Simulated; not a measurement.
How long does PBE0 take for Cu4Se2?

Cu4Se2 has 6 atoms, and is taken here with a charge of +1 and with spin multiplicity 2. A run at the PBE0-D4/def2-SVP level (188 basis functions) took 8.5 s, on 4 threads of an AMD EPYC 9R45 (Zen 5). Every run below took under a minute.

Neighbour distances: Cu–Se 2.28 to 2.47 Å, Cu–Cu 2.37 to 2.76 Å. Single points, computed with an electronic-structure code. Settings: def2-SVP (188 functions); unrestricted; no search from other starts. Each run used 4 threads of an AMD EPYC 9R45 (Zen 5).

Method      Energy (hartree)  Wall time  Notes
PBE-D4      −11361.93555      3.0 s      started from an earlier run
PBE0-D4     −11362.07534      8.5 s
r²SCAN0-D4  −11363.34016      12 s       started from an earlier run

No ratio to PBE-D4 is drawn for PBE0-D4 or r²SCAN0-D4, because of different settings or a start from an earlier run.

The PBE0-D4 run was launched with:
    dft run in.yaml --threads 4 --pin off --events-out ev --progress --plain --max-ram 4787MiB

Each time is the wall time of a single run on a host shared with other jobs, which makes it rough. The times of the program are those of a development build of December 2026. Results belong to these settings; their convergence is not shown here.
